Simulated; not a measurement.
# The cost of calculations on CH4BeOS

CH4BeOS (SMILES [OH][Be-]1[CH2][SH+]1) has 8 atoms, and is taken here as neutral and with spin multiplicity 1. A run at the r²SCAN-D4/def2-SVP level (75 basis functions) needed 2.0 s, on 1 thread of an Arm Neoverse V1.

Neighbour distances include: C–S 1.85 Å, Be–S 2.28 Å, Be–O 1.38 Å, Be–C 1.70 Å. Single points, run with an electronic-structure code. Each run used 1 thread of an Arm Neoverse V1.

| Method | Basis | Energy (hartree) | Wall time | Notes |
| --- | --- | --- | --- | --- |
| r²SCAN-D4 | def2-SVP (75 functions) | −528.39464 | 2.0 s | no search from other starts |
| HF | STO-3G (28 functions) | −521.24088 | 0.24 s |  |

No ratio is drawn from the two times, since the runs differ in settings.

The r²SCAN-D4/def2-SVP run was launched with `dft run input.yaml --threads 1 --pin off --max-ram 2610MiB --events-out events.jsonl --progress --plain --runs-dir runs`.

Each time is the wall time of a single run on a shared host, where other jobs can slow it. The times of the program are those of a development build of December 2026. Unless noted, its times include a search for a lower state from other starts. The results hold for the settings shown, and need not be converged.
